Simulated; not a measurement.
# C2H6OSn: results and run times by method

C2H6OSn (SMILES C=[C](O)[SnH3]) has 10 atoms, and is taken here as neutral and with spin multiplicity 1. A run at the CCSD(T)/def2-TZVPP level (227 basis functions) needed 2.0 min, on 4 threads of an Arm Neoverse V2. Every run below took under five minutes.

Neighbour distances include: Sn–C 2.15 Å, C–O 1.37 Å, C–C 1.33 Å, Sn–H 1.70 to 1.71 Å. Single points, run with an electronic-structure code. Settings: core potential. Each one ran with 4 threads of an Arm Neoverse V2.

| Method | Basis | Energy (hartree) | Correlation energy (hartree) | HOMO–LUMO gap (eV) | Dipole (D) | Wall time | Notes |
| --- | --- | --- | --- | --- | --- | --- | --- |
| BLYP-D4 | def2-TZVPP (227 functions) | −369.25372 | – | 4.64 | – | 1.6 s |  |
| revPBE-D4 | def2-TZVPP (227 functions) | −369.36717 | – | 4.75 | – | 1.6 s |  |
| B97M-V | def2-TZVPP (227 functions) | −369.33129 | – | 5.13 | – | 7.0 s |  |
| r²SCAN-D4 | def2-TZVPP (227 functions) | −369.34217 | – | 5.23 | 1.26 | 3.7 s | also forces |
| HSE06-D4 | def2-TZVPP (227 functions) | −369.16777 | – | 5.94 | – | 2.2 s |  |
| PBE0-D4 | def2-TZVPP (227 functions) | −369.17826 | – | 6.71 | – | 2.2 s |  |
| r²SCANh-D4 | def2-TZVPP (227 functions) | −369.32197 | – | 5.99 | – | 3.6 s |  |
| B2PLYP | def2-TZVPP (227 functions) | −369.01184 | – | – | – | 4.0 s | 7 frozen orbitals |
| MP2 | def2-QZVPP (433 functions) | −368.60488 | −1.15472 | – | – | 15 s | 7 frozen orbitals |
| RPA@PBE | def2-TZVPP (227 functions) | −368.79478 | −1.40955 | – | – | 4.7 s | 7 frozen orbitals |
| CCSD(T) | def2-TZVPP (227 functions) | −368.40371 | −0.96258 | – | – | 2.0 min | 7 frozen orbitals |

At the same numerical settings on the same kind of machine, B2PLYP/def2-TZVPP took about 2.5 times as long as BLYP-D4/def2-TZVPP, RPA@PBE/def2-TZVPP about 2.9 times and CCSD(T)/def2-TZVPP about 76 times. No ratio to BLYP-D4/def2-TZVPP is drawn for r²SCAN-D4/def2-TZVPP or MP2/def2-QZVPP, since the runs differ in settings.

The CCSD(T)/def2-TZVPP run was launched with `dft run in.yaml --threads 4 --pin off --events-out ev --progress --plain --max-ram 10444MiB`.

Times are wall-clock times, each measured once on a shared host, where other jobs can slow it. The times of the program are those of a development build of December 2026. Unless noted, its times include a search for a lower state from other starts. The results hold for the settings shown, and need not be converged.
